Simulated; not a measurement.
# Timings for Ir2O5: PBE, RPA@PBE and more

Ir2O5 has 7 atoms, and is taken here with a charge of −1 and with spin multiplicity 2. A run at the RPA@PBE/def2-TZVPD level (286 basis functions) needed 32 s, on 4 threads of an Arm Neoverse V1, building on an earlier run. Every run below took under five minutes.

Neighbour distances: Ir–Ir 2.34 Å, Ir–O 1.72 to 1.85 Å, O–O 1.29 Å. Single points, computed with an electronic-structure code. Settings: def2-TZVPD (286 functions); unrestricted; no search from other starts; core potential; started from an earlier run. Each run used 4 threads of an Arm Neoverse V1.

| Method | Energy (hartree) | Correlation energy (hartree) | Wall time | Notes |
| --- | --- | --- | --- | --- |
| LDA | −582.16831 | – | 6.0 s |  |
| PBE-D4 | −584.80854 | – | 13 s | also forces |
| r²SCAN-D4 | −584.96041 | – | 62 s |  |
| LC-ωPBE | −584.72728 | – | 33 s |  |
| PBE0-D4 | −584.56204 | – | 32 s |  |
| r²SCANh-D4 | −584.84119 | – | 41 s |  |
| MP2 | −583.37992 | −2.17592 | 33 s | 5 frozen orbitals |
| RPA@PBE | −584.16929 | −3.25949 | 32 s | 5 frozen orbitals |

No ratio to PBE-D4 is drawn for the higher levels, since the runs differ in settings. ⟨S²⟩ of the unrestricted determinant reaches 2.78, against 0.75 for a pure spin state.

The RPA@PBE run was launched with `dft run in.yaml --threads 4 --pin off --events-out ev --progress --plain --max-ram 4787MiB`.

Times are wall-clock times, each measured once on a shared host, where other jobs can slow it. The times of the program are those of a development build of December 2026. The results hold for the settings shown, and need not be converged.
